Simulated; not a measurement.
# Sn15Se16: results and run times by method

The system is a supercell of composition Sn15Se16. A run at the HSE06 level (31 atoms, 1×1×1 shifted k mesh) finished in 85 s, on 8 threads of an Intel Xeon Platinum 8488C (Sapphire Rapids), building on an earlier run. Every run below took under five minutes.

Cell: 31 atoms, edges of 11.812, 8.416 and 9.117 Å, angles of 90°, 29.24 Å³ per atom. Single points with forces, run with an electronic-structure code. Settings: a 1×1×1 shifted k mesh; no spin polarisation. Hardware for each run: 8 threads of an Intel Xeon Platinum 8488C (Sapphire Rapids).
- PBE (plane waves to 550 eV with PAW (an earlier set)): 8.2 s; gap 0.87 eV, largest force 0.019 eV/Å
- r²SCAN (plane waves to 500 eV with PAW (an earlier set)): 10 s; gap 1.01 eV, largest force 0.340 eV/Å
- HSE06 (plane waves to 420 eV with PAW (an earlier set); started from an earlier run; also populations and analysis of states): 85 s; largest force 0.374 eV/Å

No ratio to PBE is drawn for r²SCAN or HSE06, since the runs differ in settings. At one k point in this cell, the results of HSE06 may be off.

The HSE06 run was launched with `dft run input.yaml --threads 8 --pin off --max-ram 18841MiB --backend cpu --events-out ev --progress --plain --runs-dir out`.

Each time is the wall time of a single run on a shared host, where other jobs can slow it. The times of the program are those of a development build of December 2026. Gaps lie between the cell's highest filled and lowest empty level on the k mesh. The 1×1×1 mesh is coarse, and a denser one would cost more. Results belong to these settings; their convergence is not shown here.
